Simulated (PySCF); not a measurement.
# The cost of calculations on C3H12Ge2

C3H12Ge2 (SMILES CC[CH]([GeH3])[GeH3]) has 17 atoms, and is taken here as neutral and with spin multiplicity 1. A TDDFT calculation at the PBE0/def2-SVPD level (232 basis functions) needed 52 s in PySCF, on 1 thread of an Arm Neoverse V1.

Neighbour distances: Ge–C 1.98 Å, C–C 1.52 to 1.53 Å, Ge–H 1.50 Å, C–H 1.09 to 1.10 Å. TDDFT calculations with polarisability, computed with PySCF 2.14.0 (with in-house routines). Settings: density fitting. Hardware for each run: 1 thread of an Arm Neoverse V1.
- BP86 (ANO-RCC-VDZP, 156 functions; 6 singlets and 5 triplets): 96 s; lowest singlet excitation 6.65 eV, HOMO–LUMO gap 6.59 eV
- PBE0 (def2-SVPD, 232 functions; 6 singlets and 2 triplets): 52 s; lowest singlet excitation 7.15 eV, HOMO–LUMO gap 8.26 eV

No ratio is drawn from the two times, since the runs differ in settings.

Each time is the wall time of a single run on a host shared with other jobs, which makes it rough. The results hold for the settings shown, and need not be converged.
